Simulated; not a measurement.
# C2H7BO at 3 levels of theory: results, times and hardware

C2H7BO has 11 atoms, and is taken here with a charge of +1 and with spin multiplicity 2. A run at the PBE0-D4/def2-TZVP level (166 basis functions) finished in 1.9 s, on 4 threads of an Arm Neoverse V2, building on an earlier run. Every run below took under ten seconds.

Neighbour distances: B–O 1.36 Å, B–C 1.57 to 1.58 Å, O–H 0.96 Å, C–H 1.10 Å. Single points, run with an electronic-structure code. Settings: def2-TZVP (166 functions); unrestricted; no search from other starts; started from an earlier run. Each one ran with 4 threads of an Arm Neoverse V2.

| Method | Energy (hartree) | Wall time |
| --- | --- | --- |
| PBE-D4 | −180.02568 | 1.4 s |
| r²SCAN-D4 | −180.15306 | 3.2 s |
| PBE0-D4 | −180.03700 | 1.9 s |

No ratio to PBE-D4 is drawn for r²SCAN-D4 or PBE0-D4, because of a start from an earlier run.

The PBE0-D4 run was launched with `dft run in.yaml --threads 4 --pin off --events-out ev --progress --plain --max-ram 3916MiB`.

Each time is the wall time of a single run on a shared host, where other jobs can slow it. The times of the program are those of a development build of December 2026. The results hold for the settings shown, and need not be converged.
